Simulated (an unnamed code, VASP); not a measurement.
# The cost of calculations on CsBS2

The system is a crystal of composition CsBS2. A relaxation of cell and atoms at the r²SCAN+rVV10 level (8 atoms, 4×4×4 k mesh) needed 84 min in VASP, with 1 MPI rank on an Intel Xeon.

Starting cell: 8 atoms, space group I4_1/amd, edges of 7.184 Å, angles of 119.5°, 119.5° and 91°, 33.04 Å³ per atom. Relaxation of cell and atoms, run with VASP 6.6.1. Settings: plane waves to 550 eV with PAW (B, Cs_sv, S); a 4×4×4 k mesh; no spin polarisation. r²SCAN+rVV10 took 84 min with 1 MPI rank on an Intel Xeon. Result: relaxed volume 33.12 Å³/atom, gap 3.59 eV.

The time of r²SCAN+rVV10 includes a first relaxation with PBE, which took 27 min.

Starting cell: 8 atoms, space group I4_1/amd, edges of 7.813 Å, angles of 132.8°, 132.8° and 68.9°, 31.46 Å³ per atom. Relaxation of cell and atoms, computed with the unnamed code. Settings: plane waves to 420 eV with PAW; a 6×6×6 k mesh; no spin polarisation; PBEsol on 4 threads of an Arm Neoverse V1. Result: relaxed volume 33.04 Å³/atom, gap 3.17 eV.

Each step of the r²SCAN+rVV10 run was launched with `mpirun -np 1 vasp_std > vasp.out`.

Each time is the wall time of a single run on a shared host, where other jobs can slow it. The unnamed code was a development build of December 2026. Gaps are read on the k mesh, which can miss the band edges. The results hold for the settings shown, and need not be converged.
